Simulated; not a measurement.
In64P65: results and run times by method

The system is a supercell of composition In64P65 with a charge of −1 per cell. A run at the HSE06 level (129 atoms, 1×1×1 shifted k mesh) finished in 2.8 min, on one NVIDIA GB200 GPU and 8 threads of an Arm Neoverse V2. Every run below took under five minutes.

Cell: 129 atoms, edges of 16.626 Å, angles of 60°, 25.19 Å³ per atom. Single point with forces, populations and analysis of states, computed with an electronic-structure code. Settings: plane waves to 420 eV with PAW; a 1×1×1 shifted k mesh; no spin polarisation; symmetry off. HSE06 took 2.8 min on one NVIDIA GB200 GPU and 8 threads of an Arm Neoverse V2. Result: gap 1.12 eV, largest force 0.248 eV/Å.

Starting cell: 129 atoms, edges of 16.626 Å, angles of 60°, 25.19 Å³ per atom. Its atoms' positions may differ from those above. Relaxation of the atoms, computed with an electronic-structure code. Further output: populations. Settings: plane waves to 420 eV with PAW; a 1×1×1 shifted k mesh; no spin polarisation; symmetry off. PBEsol took 35 s on one NVIDIA GB200 GPU and 8 threads of an Arm Neoverse V2. Result: gap 0.49 eV.

The HSE06 run was launched with:
    dft run in.yaml --threads 8 --pin off --max-ram 118750MiB --runs-dir r --events-out ev --progress --plain --backend cuda --devices 0, --max-vram 170GiB

Times are wall-clock times, each measured once on a shared host, where other jobs can slow it. Other jobs may have used the GPU too. The times of the program are those of a development build of December 2026. Gaps lie between the cell's highest filled and lowest empty level on the k mesh. Results belong to these settings; their convergence is not shown here.
